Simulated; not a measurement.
# Be8O7 at 3 levels of theory: results, times and hardware

Be8O7 has 15 atoms, and is taken here with a charge of −1 and with spin multiplicity 2. A run at the PBE0-D4/def2-TZVP level (369 basis functions) took 74 s, on 4 threads of an Arm Neoverse V1. Every run below took under five minutes.

Neighbour distances: Be–O 1.43 to 1.63 Å, Be–Be 2.14 to 2.26 Å. Single points, run with an electronic-structure code. Settings: def2-TZVP (369 functions); unrestricted; no search from other starts. Hardware for each run: 4 threads of an Arm Neoverse V1.
- PBE-D4 (started from an earlier run): 21 s; energy −644.91706 hartree
- r²SCAN-D4 (started from an earlier run): 89 s; energy −645.38267 hartree
- PBE0-D4: 74 s; energy −644.93103 hartree

No ratio to PBE-D4 is drawn for r²SCAN-D4 or PBE0-D4, because of different settings or a start from an earlier run. The highest filled level lies above zero in at least one run, where the extra charge is then held only by the finite basis.

The PBE0-D4 run was launched with `dft run in.yaml --threads 4 --pin off --events-out ev --progress --plain --max-ram 6963MiB`.

Times are wall-clock times, each measured once on a host shared with other jobs, which makes it rough. The times of the program are those of a development build of December 2026. The results hold for the settings shown, and need not be converged.
